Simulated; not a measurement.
# GeSiNH6F at 2 levels of theory: results, times and hardware

GeSiNH6F (SMILES F[SiH2][NH][GeH3]) has 10 atoms, and is taken here as neutral and with spin multiplicity 3, which need not be its ground state. A run at the PBE0/def2-TZVPD level (228 basis functions) needed 20 s, on 2 threads of an Arm Neoverse V2.

Neighbour distances include: Ge–N 1.86 Å, Si–F 1.63 Å, Si–N 1.72 Å, Ge–H 1.54 Å. Single point, run with an electronic-structure code. Settings: def2-TZVPD (228 functions); unrestricted. PBE0 took 20 s on 2 threads of an Arm Neoverse V2. Result: energy −2524.11283 hartree.

Another geometry was used too. Neighbour distances include: Ge–N 1.82 Å, Si–F 1.60 Å, Si–N 1.72 Å, Ge–H 1.49 to 1.50 Å. Single point, run with an electronic-structure code. Settings: def2-SVP (108 functions); unrestricted; no search from other starts. r²SCAN-D4 took 5.1 s on 2 threads of an Arm Neoverse V2. Result: energy −2523.98021 hartree.

The PBE0/def2-TZVPD run was launched with `dft run input.yaml --threads 2 --pin off --max-ram 4350MiB --events-out events.jsonl --progress --plain --runs-dir runs`.

Each time is the wall time of a single run on a host shared with other jobs, which makes it rough. The times of the program are those of a development build of December 2026. Unless noted, its times include a search for a lower state from other starts. The results hold for the settings shown, and need not be converged.
